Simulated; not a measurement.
# SiH3Cl2F: results and run times by method

SiH3Cl2F has 7 atoms, and is taken here as neutral and with spin multiplicity 1. A run at the CCSD(T)/def2-TZVPP level (199 basis functions) needed 34 s, on 4 threads of an Intel Xeon at 2.7 GHz.

Neighbour distances: Si–Cl 2.03 Å, Si–F 1.60 Å, Cl–H 1.28 Å, Si–H 1.47 Å. No bond of normal length joins SiH2ClF and HCl, which come within 2.27 Å. The geometry need not be a minimum. Single points, run with an electronic-structure code. Each run used 4 threads of an Intel Xeon at 2.7 GHz.

| Method | Basis | Energy (hartree) | Correlation energy (hartree) | HOMO–LUMO gap (eV) | Wall time | Notes |
| --- | --- | --- | --- | --- | --- | --- |
| LDA | def2-TZVPP (199 functions) | −1306.93818 | – | – | 1.1 s |  |
| PBE-D4 | def2-TZVPP (199 functions) | −1311.11465 | – | – | 1.6 s |  |
| B97M-V | def2-TZVPP (199 functions) | −1311.39079 | – | – | 5.5 s |  |
| r²SCAN-D4 | def2-TZVPP (199 functions) | −1311.61197 | – | – | 3.2 s |  |
| HF | STO-3G (35 functions) | −1294.58907 | – | – | 0.20 s |  |
| B3LYP-D4 | def2-TZVPP (199 functions) | −1311.80328 | – | – | 2.1 s |  |
| PBE0-D4 | def2-TZVPP (199 functions) | −1311.21996 | – | 9.18 | 2.4 s |  |
| ωB97M-V | def2-TZVPP (199 functions) | −1311.64322 | – | – | 5.0 s |  |
| PBE-QIDH | def2-TZVPP (199 functions) | −1310.95845 | – | – | 4.6 s | 16 frozen orbitals |
| MP2 | def2-QZVPP (357 functions) | −1310.20814 | −0.84246 | – | 10 s | 16 frozen orbitals |
| RPA@PBE | def2-TZVPP (199 functions) | −1310.53408 | −1.26115 | – | 3.5 s | 16 frozen orbitals |
| CCSD(T) | def2-TZVPP (199 functions) | −1310.17145 | −0.84584 | – | 34 s | 16 frozen orbitals |

With matching settings and hardware, PBE-QIDH/def2-TZVPP took about 2.9 times as long as PBE-D4/def2-TZVPP, RPA@PBE/def2-TZVPP about 2.2 times and CCSD(T)/def2-TZVPP about 21 times. No ratio to PBE-D4/def2-TZVPP is drawn for MP2/def2-QZVPP, since the runs differ in settings.

The CCSD(T)/def2-TZVPP run was launched with `dft run in.yaml --threads 4 --pin off --events-out ev --progress --plain --max-ram 9574MiB`.

Each time is the wall time of a single run on a host shared with other jobs, which makes it rough. The program was a development build of December 2026, and later builds may differ in speed. Unless noted, its times include a search for a lower state from other starts. Results belong to these settings; their convergence is not shown here.
